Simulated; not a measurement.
# C4H5N at 3 levels of theory: results, times and hardware

C4H5N (SMILES C#CC=CN) has 10 atoms, and is taken here as neutral and with spin multiplicity 1. A run at the CCSD(T)/def2-SVP level (95 basis functions) needed 6.6 s, on 2 threads of an Intel Xeon at 2.7 GHz.

Neighbour distances: C–N 1.36 Å, C–C 1.22 to 1.42 Å, N–H 1.01 Å, C–H 1.07 to 1.09 Å. Single points, computed with an electronic-structure code. Each one ran with 2 threads of an Intel Xeon at 2.7 GHz.

| Method | Basis | Energy (hartree) | Correlation energy (hartree) | Wall time | Notes |
| --- | --- | --- | --- | --- | --- |
| MP2 | def2-TZVPP (225 functions) | −209.66408 | −0.83441 | 5.7 s | 5 frozen orbitals |
| CCSD(T) | def2-SVP (95 functions) | −209.34105 | −0.74825 | 6.6 s | 5 frozen orbitals |

No ratio is drawn from the two times, since the runs differ in settings.

Another geometry was used too. Neighbour distances: C–N 1.37 Å, C–C 1.20 to 1.41 Å, N–H 1.01 Å, C–H 1.05 to 1.08 Å. Single point, run with an electronic-structure code. Settings: def2-SVP (95 functions); no search from other starts. r²SCAN-D4 took 1.2 s on 2 threads of an Intel Xeon at 2.7 GHz. Result: energy −209.81660 hartree, HOMO–LUMO gap 4.22 eV.

The CCSD(T)/def2-SVP run was launched with `dft run input.yaml --threads 2 --pin off --max-ram 5220MiB --events-out events.jsonl --progress --plain --runs-dir runs`.

Times are wall-clock times, each measured once on a host shared with other jobs, which makes it rough. The times of the program are those of a development build of December 2026. Unless noted, its times include a search for a lower state from other starts. Results belong to these settings; their convergence is not shown here.
